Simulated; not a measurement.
What r²SCAN and CCSD(T) cost for C4H4Cl2Si

C4H4Cl2Si (SMILES ClC1=C[SiH](Cl)C=C1) has 11 atoms, and is taken here as neutral and with spin multiplicity 1. A run at the CCSD(T)/def2-SVP level (130 basis functions) finished in 26 s, on 2 threads of an Arm Neoverse V1. Every run below took under a minute.

Neighbour distances include: Si–Cl 2.08 Å, C–Cl 1.74 Å, Si–C 1.87 to 1.88 Å, C–C 1.36 to 1.49 Å. Single points, computed with an electronic-structure code. Hardware for each run: 2 threads of an Arm Neoverse V1.

Method   Basis                       Energy (hartree)  Correlation energy (hartree)  Wall time  Notes
MP2      def2-TZVPP (306 functions)  −1362.96166       −1.11615                      17 s       19 frozen orbitals
CCSD(T)  def2-SVP (130 functions)    −1362.22044       −0.96684                      26 s       19 frozen orbitals

No cost ratio is given, since the runs differ in settings.

Another geometry was used too. Neighbour distances include: Si–Cl 2.01 Å, C–Cl 1.72 Å, Si–C 1.89 Å, C–C 1.34 to 1.46 Å. Single point, run with an electronic-structure code. Settings: def2-SVP (130 functions); no search from other starts. r²SCAN-D4 took 3.6 s on 2 threads of an Arm Neoverse V1. Result: energy −1364.07450 hartree, HOMO–LUMO gap 3.30 eV.

The CCSD(T)/def2-SVP run was launched with:
    dft run input.yaml --threads 2 --pin off --max-ram 5220MiB --events-out events.jsonl --progress --plain --runs-dir runs

Each time is the wall time of a single run on a host shared with other jobs, which makes it rough. The program was a development build of December 2026, and later builds may differ in speed. Unless noted, its times include a search for a lower state from other starts. The results hold for the settings shown, and need not be converged.
